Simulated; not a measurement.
# C2CaN: results and run times by method

C2CaN (SMILES [C][N][C][Ca]) has 4 atoms, and is taken here as neutral and with spin multiplicity 2. A run at the CCSD(T)/def2-SVP level (66 basis functions) finished in 10 s, on 2 threads of an Arm Neoverse V1. Every run below took under a minute.

Neighbour distances: Ca–C 2.29 Å, C–N 1.22 to 1.27 Å. Single points, run with an electronic-structure code. Settings: unrestricted. Each one ran with 2 threads of an Arm Neoverse V1.

| Method | Basis | Energy (hartree) | Correlation energy (hartree) | Wall time | Notes |
| --- | --- | --- | --- | --- | --- |
| MP2 | def2-TZVPP (129 functions) | −807.49408 | −0.59882 | 20 s | 8 frozen orbitals |
| CCSD(T) | def2-SVP (66 functions) | −807.15644 | −0.49820 | 10 s | 8 frozen orbitals |

No cost ratio is given, since the runs differ in settings. ⟨S²⟩ of the unrestricted determinant reaches 1.96, against 0.75 for a pure spin state.

The CCSD(T)/def2-SVP run was launched with `dft run input.yaml --threads 2 --pin off --max-ram 4350MiB --events-out events.jsonl --progress --plain --runs-dir runs`.

Each time is the wall time of a single run on a host shared with other jobs, which makes it rough. The program was a development build of December 2026, and later builds may differ in speed. Unless noted, its times include a search for a lower state from other starts. Results belong to these settings; their convergence is not shown here.
